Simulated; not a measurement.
# Na14Cl14: results and run times by method

Na14Cl14 has 28 atoms, and is taken here as neutral and with spin multiplicity 1. A run at the MP2/def2-SVP level (462 basis functions) needed 6.0 s, on one NVIDIA H100 GPU and 4 threads of an AMD EPYC 7R13 (Zen 3), building on an earlier run. Every run below took under a minute.

Neighbour distances: Na–Cl 2.59 to 2.79 Å, Na–Na 3.45 to 3.72 Å. Single points, run with an electronic-structure code. Settings: no search from other starts; started from an earlier run. Each run used one NVIDIA H100 GPU and 4 threads of an AMD EPYC 7R13 (Zen 3).
- PBE-D4 (def2-TZVP, 966 functions; density fitting; also forces): 7.0 s; energy −8712.68831 hartree, HOMO–LUMO gap 5.12 eV
- r²SCAN-D4 (def2-TZVP, 966 functions; density fitting): 9.5 s; energy −8716.17423 hartree, HOMO–LUMO gap 6.01 eV
- HF (def2-TZVP, 966 functions; density fitting): 6.0 s; energy −8701.03043 hartree, HOMO–LUMO gap 11.85 eV
- PBE0-D4 (def2-TZVP, 966 functions; density fitting): 12 s; energy −8713.44136 hartree, HOMO–LUMO gap 7.08 eV
- MP2 (def2-SVP, 462 functions; 84 frozen orbitals): 6.0 s; energy −8700.22439 hartree, correlation energy −2.05409 hartree

No ratio to PBE-D4/def2-TZVP is drawn for r²SCAN-D4/def2-TZVP, PBE0-D4/def2-TZVP or MP2/def2-SVP, since the runs differ in settings.

The MP2/def2-SVP run was launched with `dft run in.yaml --threads 4 --pin off --events-out ev --progress --plain --max-ram 46080MiB --backend cuda --devices 0, --max-vram 37GiB`.

Each time is the wall time of a single run on a shared host, where other jobs can slow it. Other jobs may have used the GPU too. The program was a development build of December 2026, and later builds may differ in speed. Results belong to these settings; their convergence is not shown here.
